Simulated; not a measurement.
# How long does CCSD(T) take for C4HClN2S?

C4HClN2S (SMILES N#Cc1ncsc1Cl) has 9 atoms, and is taken here as neutral and with spin multiplicity 1. A run at the CCSD(T)/def2-SVP level (125 basis functions) took 32 s, on 2 threads of an Intel Xeon at 2.7 GHz. Every run below took under a minute.

Neighbour distances include: C–Cl 1.69 Å, C–S 1.72 to 1.74 Å, C–N 1.16 to 1.37 Å, C–C 1.38 to 1.43 Å. Single points, computed with an electronic-structure code. Each run used 2 threads of an Intel Xeon at 2.7 GHz.
- MP2 (def2-TZVPP, 284 functions; 16 frozen orbitals): 19 s; energy −1119.41593 hartree, correlation energy −1.35705 hartree
- CCSD(T) (def2-SVP, 125 functions; 16 frozen orbitals): 32 s; energy −1118.62348 hartree, correlation energy −1.16559 hartree

No ratio is drawn from the two times, since the runs differ in settings.

Another geometry was used too. Neighbour distances include: C–Cl 1.70 Å, C–S 1.73 to 1.74 Å, C–N 1.14 to 1.36 Å, C–C 1.38 to 1.41 Å. Single point, run with an electronic-structure code. Settings: def2-SVP (125 functions); no search from other starts. r²SCAN-D4 took 2.5 s on 2 threads of an Intel Xeon. Result: energy −1120.21945 hartree.

The CCSD(T)/def2-SVP run was launched with `dft run input.yaml --threads 2 --pin off --max-ram 5220MiB --events-out events.jsonl --progress --plain --runs-dir runs`.

Times are wall-clock times, each measured once on a shared host, where other jobs can slow it. The times of the program are those of a development build of December 2026. Unless noted, its times include a search for a lower state from other starts. Results belong to these settings; their convergence is not shown here.
